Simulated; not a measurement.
# Zr2PdSb3: results and run times by method

The system is a crystal of composition Zr2PdSb3. A run at the r²SCAN level (6 atoms, 8×8×4 k mesh) needed 2.9 min, on 2 threads of an Arm Neoverse V2. Every run below took under five minutes.

Cell: 6 atoms, space group P-4m2, edges of 3.961, 3.961 and 8.739 Å, angles of 90°, 22.85 Å³ per atom. Single points with forces and stress, computed with an electronic-structure code. Settings: no spin polarisation.

| Method | Basis | k mesh | Gap (eV) | Pressure (GPa) | Largest force (eV/Å) | Wall time | Hardware | Notes |
| --- | --- | --- | --- | --- | --- | --- | --- | --- |
| PBE | PAW, 600 eV | 9×9×4 | none | −0.7 | 0.156 | 23 s | 4 threads, Intel Xeon at 2.5 GHz (Skylake/Cascade Lake) |  |
| r²SCAN | PAW with unfrozen cores, 260 eV | 8×8×4 | none | −1.5 | 0.199 | 2.9 min | 2 threads, Arm Neoverse V2 | also bands on a path and field gradients |

No ratio is drawn from the two times, since the runs differ in hardware and settings.

The r²SCAN run was launched with `dft run input.yaml --threads 2 --pin off --max-ram 6144MiB --backend cpu --events-out ev --progress --plain --runs-dir out`.

Times are wall-clock times, each measured once on a shared host, where other jobs can slow it. The times of the program are those of a development build of December 2026. Results belong to these settings; their convergence is not shown here.
